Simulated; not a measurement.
# AlSiHClF2: results and run times by method

AlSiHClF2 (SMILES [F][Al]([F])[SiH-]Cl) has 6 atoms, and is taken here with a charge of −1 and with spin multiplicity 1. A run at the CCSD(T)/def2-SVPD level (129 basis functions) took 12 s, on 2 threads of an Intel Xeon Platinum 8375C (Ice Lake). Every run below took under a minute.

Neighbour distances: Si–Cl 2.30 Å, Al–Si 2.49 Å, Al–F 1.73 to 1.74 Å, Si–H 1.55 Å. Single points, computed with an electronic-structure code. Each one ran with 2 threads of an Intel Xeon Platinum 8375C (Ice Lake).
- PBE0 (def2-TZVPD, 221 functions; also forces): 8.4 s; energy −1192.20768 hartree, HOMO–LUMO gap 4.30 eV
- MP2 (def2-TZVPPD, 244 functions; 17 frozen orbitals): 6.0 s; energy −1191.05746 hartree, correlation energy −0.90136 hartree
- CCSD(T) (def2-SVPD, 129 functions; 17 frozen orbitals): 12 s; energy −1190.35119 hartree, correlation energy −0.76510 hartree

No ratio to PBE0/def2-TZVPD is drawn for MP2/def2-TZVPPD or CCSD(T)/def2-SVPD, since the runs differ in settings.

Another geometry was used too. Neighbour distances: Si–Cl 2.25 Å, Al–Si 2.37 Å, Al–F 1.71 to 1.72 Å, Si–H 1.52 Å. Single point, run with an electronic-structure code. Settings: def2-SVPD (129 functions); no search from other starts. r²SCAN-D4 took 2.4 s on 2 threads of an Intel Xeon Platinum 8375C (Ice Lake). Result: energy −1192.05321 hartree, HOMO–LUMO gap 3.12 eV.

The CCSD(T)/def2-SVPD run was launched with `dft run input.yaml --threads 2 --pin off --max-ram 4350MiB --events-out events.jsonl --progress --plain --runs-dir runs`.

Times are wall-clock times, each measured once on a shared host, where other jobs can slow it. The program was a development build of December 2026, and later builds may differ in speed. Unless noted, its times include a search for a lower state from other starts. Results belong to these settings; their convergence is not shown here.
